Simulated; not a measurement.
# C6H6O: results and run times by method

C6H6O (SMILES C#CC(C=C)C=O) has 13 atoms, and is taken here as neutral and with spin multiplicity 1. A run at the CCSD(T)/def2-SVP level (128 basis functions) finished in 32 s, on 2 threads of an Arm Neoverse V2. Every run below took under a minute.

Neighbour distances: C–O 1.20 Å, C–C 1.22 to 1.54 Å, C–H 1.07 to 1.12 Å. Single points, run with an electronic-structure code. Each run used 2 threads of an Arm Neoverse V2.

| Method | Basis | Energy (hartree) | Correlation energy (hartree) | Wall time | Notes |
| --- | --- | --- | --- | --- | --- |
| MP2 | def2-TZVPP (301 functions) | −306.74509 | −1.17016 | 14 s | 7 frozen orbitals |
| CCSD(T) | def2-SVP (128 functions) | −306.27532 | −1.04812 | 32 s | 7 frozen orbitals |

No ratio is drawn from the two times, since the runs differ in settings.

Another geometry was used too. Neighbour distances: C–O 1.20 Å, C–C 1.20 to 1.52 Å, C–H 1.05 to 1.11 Å. Single point, computed with an electronic-structure code. Settings: def2-SVP (128 functions); no search from other starts. r²SCAN-D4 took 2.5 s on 2 threads of an Arm Neoverse V2. Result: energy −306.94204 hartree, HOMO–LUMO gap 4.15 eV.

The CCSD(T)/def2-SVP run was launched with `dft run input.yaml --threads 2 --pin off --max-ram 5220MiB --events-out events.jsonl --progress --plain --runs-dir runs`.

Each time is the wall time of a single run on a host shared with other jobs, which makes it rough. The times of the program are those of a development build of December 2026. Unless noted, its times include a search for a lower state from other starts. Results belong to these settings; their convergence is not shown here.
